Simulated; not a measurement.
# GeH6: results and run times by method

GeH6 has 7 atoms, and is taken here as neutral and with spin multiplicity 1. A geometry optimisation at the r²SCAN-D4/def2-SVP level (62 basis functions) finished in 16 s, on 1 thread of an Arm Neoverse V1. Every run below took under a minute.

Neighbour distances at the start: Ge–H 1.48 Å. No bond of normal length joins H, H and GeH4, which come within 0.79 Å. Geometry optimisation, computed with an electronic-structure code. Settings: def2-SVP (62 functions). r²SCAN-D4 took 16 s on 1 thread of an Arm Neoverse V1. Result: energy −2080.28123 hartree.

Neighbour distances at the start: Ge–H 1.48 Å. No bond of normal length joins H, H and GeH4, which come within 0.78 Å. Geometry optimisation, computed with an electronic-structure code. Settings: def2-SVP (62 functions); no search from other starts. PBE-D4 took 2.2 s on 1 thread of an Arm Neoverse V1. Result: energy −2079.95538 hartree, dipole 0.01 D.

The r²SCAN-D4 run was launched with `dft run input.yaml --threads 1 --pin off --max-ram 2048MiB --backend cpu --events-out ev --progress --plain --runs-dir out`.

Times are wall-clock times, each measured once on a shared host, where other jobs can slow it. The times of the program are those of a development build of December 2026. Unless noted, its times include a search for a lower state from other starts. The results hold for the settings shown, and need not be converged.
